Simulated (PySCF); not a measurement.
The cost of calculations on C7H7Cl

C7H7Cl (SMILES ClC1C2C=CC1C=C2) has 15 atoms, and is taken here as neutral and with spin multiplicity 1. An NMR calculation at the PBE0/pcSseg-1 level (178 basis functions) needed 21 s in PySCF, on 1 thread of an Arm Neoverse V1.

Neighbour distances: C–Cl 1.77 Å, C–C 1.32 to 1.54 Å, C–H 1.07 to 1.09 Å. NMR calculations, computed with PySCF 2.14.0 (with in-house routines). Settings: density fitting. Each run used 1 thread of an Arm Neoverse V1.

Method    Basis                      Mean C shielding (ppm)  Mean H shielding (ppm)  HOMO–LUMO gap (eV)  Wall time  Notes
PBE0      pcSseg-1 (178 functions)   69.3                    25.90                   6.12                21 s       continuum solvent, tetrahydrofuran
mPW1PW91  6-31++G** (190 functions)  88.4                    26.13                   5.97                30 s       also field gradients

No cost ratio is given, since the runs differ in settings.

Each time is the wall time of a single run on a shared host, where other jobs can slow it. The results hold for the settings shown, and need not be converged.
